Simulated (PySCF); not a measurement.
# C5H7FSe: results and run times by method

C5H7FSe (SMILES FC1CCC=C[Se]1) has 14 atoms, and is taken here as neutral and with spin multiplicity 1. An NMR calculation at the PBE0/pcSseg-1 level (178 basis functions) took 24 s in PySCF, on 1 thread of an Arm Neoverse V1. Every run below took under a minute.

Neighbour distances: C–Se 1.90 to 1.98 Å, C–F 1.37 Å, C–C 1.33 to 1.53 Å, C–H 1.08 to 1.10 Å. NMR calculations, run with PySCF 2.14.0 (with in-house routines). Settings: pcSseg-1 (178 functions); density fitting. Each one ran with 1 thread of an Arm Neoverse V1.

| Method | Mean C shielding (ppm) | Mean H shielding (ppm) | HOMO–LUMO gap (eV) | Wall time | Notes |
| --- | --- | --- | --- | --- | --- |
| B97-D | 99.0 | 27.74 | 4.38 | 33 s |  |
| PBE0 | 103.6 | 27.65 | 6.36 | 24 s | also field gradients |

No ratio is drawn from the two times, since the runs differ in settings.

Each time is the wall time of a single run on a shared host, where other jobs can slow it. The results hold for the settings shown, and need not be converged.
